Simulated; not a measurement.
# What PBE and r²SCAN cost for Sb3Se2

The system is a crystal of composition Sb3Se2. A run at the r²SCAN level (5 atoms, 12×12×4 k mesh) needed 24 s, on 1 thread of an Intel Xeon 6975P-C (Granite Rapids). Every run below took under five minutes.

Cell: 5 atoms, space group P-3m1, edges of 4.076, 4.076 and 10.093 Å, angles of 90°, 90° and 120°, 29.04 Å³ per atom. Single points with forces and stress, run with an electronic-structure code. Settings: a 12×12×4 k mesh; no spin polarisation. Each run used 1 thread of an Intel Xeon 6975P-C (Granite Rapids).

| Method | Basis | Gap (eV) | Pressure (GPa) | Largest force (eV/Å) | Wall time | Notes |
| --- | --- | --- | --- | --- | --- | --- |
| PBE | PAW, 420 eV | none | 0.0 | 0.004 | 63 s | also bands on a path, DOS, Bader charges, populations and fields on a grid |
| r²SCAN | PAW, 500 eV | none | −1.0 | 0.369 | 24 s |  |

No ratio is drawn from the two times, since the runs differ in settings.

The r²SCAN run was launched with `dft run input.yaml --threads 1 --pin off --max-ram 2560MiB --backend cpu --events-out ev --progress --plain --runs-dir out`.

Times are wall-clock times, each measured once on a shared host, where other jobs can slow it. The times of the program are those of a development build of December 2026. The results hold for the settings shown, and need not be converged.
